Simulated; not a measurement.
# C2H5BBrN at 2 levels of theory: results, times and hardware

C2H5BBrN (SMILES NB1CC1Br) has 10 atoms, and is taken here as neutral and with spin multiplicity 3, which need not be its ground state. A run at the B2GP-PLYP/pcseg-2 level (233 basis functions) needed 69 s, on 4 threads of an Intel Xeon 6975P-C (Granite Rapids).

Neighbour distances include: C–Br 1.96 Å, B–N 1.40 Å, C–C 1.57 Å, B–C 1.54 to 1.56 Å. The geometry need not be a minimum. Single point, run with an electronic-structure code. Settings: cc-pVTZ (233 functions); unrestricted; density fitting. BLYP took 4.2 s on 4 threads of an Intel Xeon 6975P-C (Granite Rapids). Result: energy −2732.89576 hartree.

Another geometry was used too. Neighbour distances include: C–Br 1.88 Å, B–N 1.39 Å, C–C 1.49 Å, B–C 1.42 to 1.53 Å. The geometry need not be a minimum. Single point with forces, run with an electronic-structure code. Settings: pcseg-2 (233 functions); unrestricted. B2GP-PLYP (13 frozen orbitals) took 69 s on 4 threads of an Intel Xeon 6975P-C (Granite Rapids). Result: energy −2732.16533 hartree.

The B2GP-PLYP/pcseg-2 run was launched with `dft run in.yaml --threads 4 --pin off --events-out ev --progress --plain --max-ram 10444MiB`.

Each time is the wall time of a single run on a host shared with other jobs, which makes it rough. The times of the program are those of a development build of December 2026. Unless noted, its times include a search for a lower state from other starts. Results belong to these settings; their convergence is not shown here.
